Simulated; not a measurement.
LiGeSi2H4F: results and run times by method

LiGeSi2H4F has 9 atoms, and is taken here as neutral and with spin multiplicity 1. A run at the r²SCAN-D4/def2-SVP level (111 basis functions) needed 6.6 s, on 2 threads of an AMD EPYC (Zen 3).

Neighbour distances include: Ge–Si 2.38 to 2.41 Å, Si–F 1.64 Å, Li–Si 2.72 Å, Si–H 1.47 to 1.51 Å. Single points, run with an electronic-structure code. Hardware for each run: 2 threads of an AMD EPYC (Zen 3).

Method     Basis                     Energy (hartree)  Wall time  Notes
r²SCAN-D4  def2-SVP (111 functions)  −2765.09612       6.6 s      no search from other starts
HF         STO-3G (50 functions)     −2730.57524       1.8 s

No ratio is drawn from the two times, since the runs differ in settings.

The r²SCAN-D4/def2-SVP run was launched with:
    dft run input.yaml --threads 2 --pin off --max-ram 4350MiB --events-out events.jsonl --progress --plain --runs-dir runs

Each time is the wall time of a single run on a host shared with other jobs, which makes it rough. The times of the program are those of a development build of December 2026. Unless noted, its times include a search for a lower state from other starts. The results hold for the settings shown, and need not be converged.
